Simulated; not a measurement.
# Timings for EuCl3: PBE, CCSD(T) and more

EuCl3 has 4 atoms, and is taken here as neutral and with spin multiplicity 7, which need not be its ground state. A run at the CCSD(T)/def2-SVP level (132 basis functions) needed 2.5 min, on 4 threads of an AMD EPYC 7R43 (Zen 3), building on an earlier run.

Neighbour distances: Eu–Cl 2.58 Å. Single points, run with an electronic-structure code. Settings: unrestricted; no search from other starts. Hardware for each run: 4 threads of an AMD EPYC 7R43 (Zen 3).

| Method | Basis | Energy (hartree) | Correlation energy (hartree) | Dipole (D) | Wall time | Notes |
| --- | --- | --- | --- | --- | --- | --- |
| LDA | def2-TZVP (204 functions) | −2086.20589 | – | – | 8.0 s | core potential; started from an earlier run |
| PBE-D4 | def2-TZVP (204 functions) | −2090.73999 | – | – | 14 s | core potential; started from an earlier run |
| B97M-V | def2-TZVP (204 functions) | −2090.51709 | – | – | 96 s | core potential; started from an earlier run |
| r²SCAN-D4 | def2-TZVP (204 functions) | −2091.15524 | – | – | 36 s | core potential; started from an earlier run |
| HF | def2-TZVP (204 functions) | −2087.17838 | – | – | 34 s | core potential; started from an earlier run |
| B3LYP-D4 | ANO-RCC-VTZP (206 functions) | −12229.35123 | – | 0.01 | 2.4 min | also forces |
| PBE0-D4 | def2-TZVP (204 functions) | −2090.75272 | – | 0.02 | 70 s | core potential; started from an earlier run; also forces |
| r²SCANh-D4 | def2-TZVP (204 functions) | −2091.11656 | – | – | 77 s | core potential; started from an earlier run |
| MP2 | def2-TZVP (204 functions) | −2088.63299 | −1.45461 | – | 36 s | 19 frozen orbitals; core potential; started from an earlier run |
| RPA@PBE | def2-TZVP (204 functions) | −2089.20234 | −2.22340 | – | 18 s | 19 frozen orbitals; core potential; started from an earlier run |
| CCSD(T) | def2-SVP (132 functions) | −2087.91246 | −1.22738 | – | 2.5 min | 19 frozen orbitals; core potential; started from an earlier run |

No ratio to PBE-D4/def2-TZVP is drawn for the higher levels, because of different settings or a start from an earlier run. ⟨S²⟩ of the unrestricted determinant reaches 12.40, against 12.00 for a pure spin state.

The CCSD(T)/def2-SVP run was launched with `dft run in.yaml --threads 4 --pin off --events-out ev --progress --plain --max-ram 8704MiB`.

Times are wall-clock times, each measured once on a shared host, where other jobs can slow it. The program was a development build of December 2026, and later builds may differ in speed. Results belong to these settings; their convergence is not shown here.
